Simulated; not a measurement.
# Timings for Ge3TeI4: PBE and r²SCAN

The system is a crystal of composition Ge3TeI4. A run at the r²SCAN level (8 atoms, 6×6×6 k mesh) needed 49 s, on 1 thread of an Intel Xeon 6975P-C (Granite Rapids). Every run below took under a minute.

Cell: 8 atoms, space group R-3m, edges of 19.011 Å, angles of 12.9°, 37.45 Å³ per atom. Single points, computed with an electronic-structure code. Settings: a 6×6×6 k mesh; no spin polarisation. Hardware for each run: 1 thread of an Intel Xeon 6975P-C (Granite Rapids).

| Method | Basis | Gap (eV) | Pressure (GPa) | Largest force (eV/Å) | Wall time | Notes |
| --- | --- | --- | --- | --- | --- | --- |
| PBE | PAW, 420 eV | 1.40 | – | – | 40 s | started from an earlier run; also bands on a path |
| r²SCAN | PAW, 500 eV | 1.57 | −0.6 | 0.042 | 49 s | also forces and stress |

No ratio is drawn from the two times, since the runs differ in settings.

The r²SCAN run was launched with `dft run input.yaml --threads 1 --pin off --max-ram 2560MiB --backend cpu --events-out ev --progress --plain --runs-dir out`.

Times are wall-clock times, each measured once on a shared host, where other jobs can slow it. The program was a development build of December 2026, and later builds may differ in speed. Gaps are read on the k mesh, which can miss the band edges. Results belong to these settings; their convergence is not shown here.
